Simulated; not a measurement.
# What r²SCAN and CCSD(T) cost for C4H5N3Si

C4H5N3Si (SMILES N#Cc1cncn1[SiH3]) has 13 atoms, and is taken here as neutral and with spin multiplicity 1. A run at the CCSD(T)/def2-SVP level (141 basis functions) needed 18 s, on 2 threads of an Intel Xeon 6975P-C (Granite Rapids).

Neighbour distances include: Si–N 1.80 Å, C–N 1.17 to 1.40 Å, C–C 1.39 to 1.41 Å, Si–H 1.48 to 1.49 Å. Single points, run with an electronic-structure code. Each one ran with 2 threads of an Intel Xeon 6975P-C (Granite Rapids).
- PBE0 (def2-SVPD, 204 functions; also forces): 6.6 s; energy −608.37211 hartree, HOMO–LUMO gap 6.06 eV, dipole 3.70 D
- MP2 (def2-TZVPP, 329 functions; 12 frozen orbitals): 14 s; energy −608.11771 hartree, correlation energy −1.32771 hartree
- CCSD(T) (def2-SVP, 141 functions; 12 frozen orbitals): 18 s; energy −607.50064 hartree, correlation energy −1.17426 hartree

No ratio to PBE0/def2-SVPD is drawn for MP2/def2-TZVPP or CCSD(T)/def2-SVP, since the runs differ in settings.

Another geometry was used too. Neighbour distances include: Si–N 1.76 Å, C–N 1.15 to 1.38 Å, C–C 1.38 to 1.40 Å, Si–H 1.46 Å. Single point, run with an electronic-structure code. Settings: def2-SVP (141 functions); no search from other starts. r²SCAN-D4 took 3.0 s on 2 threads of an Intel Xeon 6975P-C (Granite Rapids). Result: energy −608.63782 hartree, HOMO–LUMO gap 4.62 eV.

The CCSD(T)/def2-SVP run was launched with `dft run input.yaml --threads 2 --pin off --max-ram 5220MiB --events-out events.jsonl --progress --plain --runs-dir runs`.

Each time is the wall time of a single run on a shared host, where other jobs can slow it. The program was a development build of December 2026, and later builds may differ in speed. Unless noted, its times include a search for a lower state from other starts. The results hold for the settings shown, and need not be converged.
